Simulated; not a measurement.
How long does PBE0 take for C2H7Sb?

C2H7Sb has 10 atoms, and is taken here as neutral and with spin multiplicity 3, which need not be its ground state. A run at the PBE0-D4/def2-TZVP level (154 basis functions) took 6.5 s, on 4 threads of an Arm Neoverse V1. Every run below took under ten seconds.

Neighbour distances: C–Sb 2.18 Å, Sb–H 1.72 Å, C–H 1.10 Å. Single points, run with an electronic-structure code. Settings: def2-TZVP (154 functions); unrestricted; no search from other starts; core potential. Hardware for each run: 4 threads of an Arm Neoverse V1.

Method     Energy (hartree)  Wall time  Notes
PBE-D4     −320.40936        2.9 s      started from an earlier run
r²SCAN-D4  −320.56958        9.5 s      started from an earlier run
PBE0-D4    −320.43425        6.5 s

No ratio to PBE-D4 is drawn for r²SCAN-D4 or PBE0-D4, because of different settings or a start from an earlier run.

The PBE0-D4 run was launched with:
    dft run in.yaml --threads 4 --pin off --events-out ev --progress --plain --max-ram 3916MiB

Each time is the wall time of a single run on a shared host, where other jobs can slow it. The times of the program are those of a development build of December 2026. Results belong to these settings; their convergence is not shown here.
